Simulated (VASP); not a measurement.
# The cost of calculations on Bi

The system is a crystal of composition Bi. A run at the r²SCAN level (2 atoms, 6×6×6 k mesh) took 3.8 min in VASP, with 1 MPI rank on an Intel Xeon Platinum 8481C (Sapphire Rapids).

Cell: 2 atoms, space group I4_1/amd, edges of 4.827 Å, angles of 97.4°, 97.4° and 137.8°, 35.24 Å³ per atom. Single points with forces and stress, run with VASP 6.6.1. Settings: a 6×6×6 k mesh; no spin polarisation.

| Method | Basis | Gap (eV) | Pressure (GPa) | Wall time | Hardware | Notes |
| --- | --- | --- | --- | --- | --- | --- |
| PBE | PAW (Bi_d), 520 eV | none | −1.4 | 15 s | 1 MPI rank, Intel Xeon 6975P-C (Granite Rapids) | also fields on a grid |
| PBEsol | PAW (Bi_d), 500 eV | none | −3.7 | 19 s | 1 MPI rank, Intel Xeon |  |
| r²SCAN | PAW (Bi_d), 550 eV | none | −2.2 | 3.8 min | 1 MPI rank, Intel Xeon Platinum 8481C (Sapphire Rapids) | also fields on a grid |

No ratio to PBE is drawn for r²SCAN, since the runs differ in hardware and settings. The time of r²SCAN includes a first step with PBE, which took 42 s.

Each step of the r²SCAN run was launched with `mpirun -np 1 vasp_std > vasp.out`.

Times are wall-clock times, each measured once on a host shared with other jobs, which makes it rough. The results hold for the settings shown, and need not be converged.
